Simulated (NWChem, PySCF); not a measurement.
# The cost of calculations on C3H3OS

C3H3OS (SMILES c1cs[cH+]o1) has 8 atoms, and is taken here with a charge of +1 and with spin multiplicity 1. A run at the G₀W₀@PBE/6-31G* level (80 basis functions) finished in 53 s in PySCF, on 1 thread of an Arm Neoverse V1.

Neighbour distances: C–S 1.68 to 1.72 Å, C–O 1.29 to 1.33 Å, C–C 1.36 Å, C–H 1.07 to 1.08 Å. Single points with forces, computed with NWChem 7.3.0. Each run used 1 thread of an Intel Xeon Platinum 8488C (Sapphire Rapids).
- HF (3-21G, 55 functions): energy −584.38140 hartree
- B3LYP (6-31G*, 85 functions; Cartesian functions): energy −589.22475 hartree, HOMO–LUMO gap 5.62 eV

The geometry is the same as above. Single points, run with PySCF 2.14.0.
- G₀W₀@BP86 (cc-pVDZ, 89 functions): 4.8 s on 1 thread of an Arm Neoverse V2; HOMO–LUMO gap 10.01 eV
- G₀W₀@PBE (6-31G*, 80 functions): 53 s on 1 thread of an Arm Neoverse V1; HOMO–LUMO gap 10.07 eV

No cost ratio is given, since the runs differ in hardware and settings. The GW gap is that between quasiparticle levels.

The G₀W₀@PBE/6-31G* run was launched with `OMP_NUM_THREADS=1 python job.py`.

Times are wall-clock times, each measured once on a host shared with other jobs, which makes it rough. The results hold for the settings shown, and need not be converged.
